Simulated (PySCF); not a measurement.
# LaHOCl2 at 8 levels of theory: results, times and hardware

LaHOCl2 has 5 atoms, and is taken here as neutral and with spin multiplicity 1. A run at the CCSD(T)/def2-TZVP level (151 basis functions) took 7.4 min in PySCF, on 2 threads of an Intel Xeon at 2.5 GHz (Skylake/Cascade Lake). Every run below took under ten minutes.

Neighbour distances: La–Cl 2.63 Å, La–O 2.13 Å, O–H 0.96 Å. Single points, run with PySCF 2.14.0. Settings: density fitting; core potential. Each run used 2 threads of an Intel Xeon at 2.5 GHz (Skylake/Cascade Lake).

| Method | Basis | Energy (hartree) | Correlation energy (hartree) | HOMO–LUMO gap (eV) | Dipole (D) | Wall time | Notes |
| --- | --- | --- | --- | --- | --- | --- | --- |
| PBE-D4 | def2-TZVPP (185 functions) | −1027.68177 | – | 4.09 | 4.27 | 33 s |  |
| SVWN5 | def2-TZVPP (185 functions) | −1024.54464 | – | 4.10 | 4.26 | 20 s |  |
| r²SCAN-D4 | def2-TZVPP (185 functions) | −1028.03657 | – | 4.87 | 4.42 | 49 s |  |
| B3LYP-D4 | def2-TZVPP (185 functions) | −1028.16729 | – | 5.53 | 4.39 | 21 s |  |
| PBE0-D4 | def2-TZVPP (185 functions) | −1027.73351 | – | 6.12 | 4.41 | 20 s |  |
| ωB97M-V | def2-TZVPP (185 functions) | −1027.96879 | – | 9.52 | 4.50 | 91 s |  |
| PBE-QIDH | def2-TZVPP (185 functions) | −1027.49264 | – | – | – | 20 s | 11 frozen orbitals |
| CCSD(T) | def2-TZVP (151 functions) | −1026.79807 | −0.88875 | – | – | 7.4 min | 11 frozen orbitals |

On like hardware and at like settings, r²SCAN-D4/def2-TZVPP took about 1.5 times as long as PBE-D4/def2-TZVPP, ωB97M-V/def2-TZVPP about 2.8 times and PBE-QIDH/def2-TZVPP about 0.62 times. A ratio under one can come from fewer iterations or a quieter host. No ratio to PBE-D4/def2-TZVPP is drawn for CCSD(T)/def2-TZVP, since the runs differ in settings.

The CCSD(T)/def2-TZVP run was launched with `python input.py`.

Times are wall-clock times, each measured once on a host shared with other jobs, which makes it rough. Results belong to these settings; their convergence is not shown here.
